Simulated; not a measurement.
# Timings for C5H5BOS: r²SCAN, CCSD(T) and more

C5H5BOS (SMILES O=CC1=C(S)BC=C1) has 13 atoms, and is taken here as neutral and with spin multiplicity 1. A run at the CCSD(T)/def2-SVP level (141 basis functions) needed 42 s, on 2 threads of an Intel Xeon Platinum 8488C (Sapphire Rapids). Every run below took under a minute.

Neighbour distances include: C–S 1.69 Å, C–O 1.23 Å, C–C 1.36 to 1.48 Å, B–C 1.54 to 1.62 Å. Single points, run with an electronic-structure code. Each run used 2 threads of an Intel Xeon Platinum 8488C (Sapphire Rapids).
- MP2 (def2-TZVPP, 329 functions; 12 frozen orbitals): 20 s; energy −690.65918 hartree, correlation energy −1.27544 hartree
- CCSD(T) (def2-SVP, 141 functions; 12 frozen orbitals): 42 s; energy −690.04893 hartree, correlation energy −1.13078 hartree

No cost ratio is given, since the runs differ in settings.

Another geometry was used too. Neighbour distances include: C–S 1.73 Å, C–O 1.21 Å, C–C 1.35 to 1.48 Å, B–C 1.54 to 1.60 Å. Single point, run with an electronic-structure code. Settings: def2-SVP (141 functions); no search from other starts. r²SCAN-D4 took 3.6 s on 2 threads of an Intel Xeon Platinum 8488C (Sapphire Rapids). Result: energy −691.20620 hartree, HOMO–LUMO gap 1.37 eV.

The CCSD(T)/def2-SVP run was launched with `dft run input.yaml --threads 2 --pin off --max-ram 5220MiB --events-out events.jsonl --progress --plain --runs-dir runs`.

Times are wall-clock times, each measured once on a shared host, where other jobs can slow it. The program was a development build of December 2026, and later builds may differ in speed. Unless noted, its times include a search for a lower state from other starts. The results hold for the settings shown, and need not be converged.
